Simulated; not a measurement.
# Timings for GaPH5Cl: PBE and B3LYP

GaPH5Cl has 8 atoms, and is taken here as neutral and with spin multiplicity 1. A geometry optimisation at the B3LYP/def2-SVP level (93 basis functions) took 16 s, on 2 threads of an Intel Xeon Platinum 8488C (Sapphire Rapids). Every run below took under a minute.

Neighbour distances at the start: Ga–Cl 2.22 Å, Ga–H 1.56 Å, P–H 1.43 Å. No bond of normal length joins GaH2Cl and PH3, which come within 2.58 Å. Geometry optimisation, computed with an electronic-structure code. Settings: def2-SVP (93 functions). B3LYP took 16 s on 2 threads of an Intel Xeon Platinum 8488C (Sapphire Rapids). Result: energy −2729.02288 hartree, dipole 1.89 D.

Neighbour distances at the start: Ga–Cl 2.23 Å, Ga–H 1.57 Å, P–H 1.43 to 1.44 Å. No bond of normal length joins GaH2Cl and PH3, which come within 2.58 Å. Geometry optimisation, computed with an electronic-structure code. Settings: def2-SVP (93 functions). PBE took 8.6 s on 2 threads of an Arm Neoverse V2. Result: energy −2728.27718 hartree, dipole 2.04 D.

The B3LYP run was launched with `dft run input.yaml --threads 2 --pin off --max-ram 3072MiB --backend cpu --events-out ev --progress --plain --runs-dir out`.

Times are wall-clock times, each measured once on a host shared with other jobs, which makes it rough. The times of the program are those of a development build of December 2026. Unless noted, its times include a search for a lower state from other starts. Results belong to these settings; their convergence is not shown here.
